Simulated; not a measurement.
# How long does CCSD(T) take for CH16Ge2Si7?

CH16Ge2Si7 has 26 atoms, and is taken here as neutral and with spin multiplicity 1. A run at the CCSD(T)/def2-TZVPP level finished in 9.1 min, on one NVIDIA H100 GPU and 4 threads of an AMD EPYC 7R13 (Zen 3). Every run below took under ten minutes.

Neighbour distances include: Ge–Ge 2.46 Å, Ge–Si 2.39 to 2.40 Å, Ge–C 1.96 Å, Si–Si 2.35 Å. Single points, run with an electronic-structure code. Settings: def2-TZVPP. Hardware for each run: one NVIDIA H100 GPU and 4 threads of an AMD EPYC 7R13 (Zen 3).

| Method | Energy (hartree) | Dipole (D) | Wall time | Notes |
| --- | --- | --- | --- | --- |
| LDA | −6213.50148 | 1.23 | 5.6 s | also forces |
| PBE-D4 | −6226.67210 | 1.28 | 5.3 s | also forces |
| B97M-V | −6227.09203 | 1.44 | 8.3 s | also forces |
| r²SCAN-D4 | −6228.16366 | 1.23 | 6.9 s | also forces |
| B3LYP-D4 | −6228.67041 | 1.17 | 8.8 s | also forces |
| PBE0-D4 | −6226.99535 | 1.22 | 7.0 s | also forces |
| ωB97M-V | −6227.93305 | 1.15 | 11 s | also forces |
| PBE-QIDH | −6225.69394 | – | 9.3 s |  |
| MP2 | −6222.15121 | – | 5.6 s |  |
| CCSD(T) | −6222.35438 | – | 9.1 min |  |

No ratio to PBE-D4 is drawn for the higher levels, because of different settings or a GPU on a shared host.

Times are wall-clock times, each measured once on a shared host, where other jobs can slow it. Other jobs may have used the GPU too. The times of the program are those of a development build of December 2026. Unless noted, its times include a search for a lower state from other starts. Results belong to these settings; their convergence is not shown here.
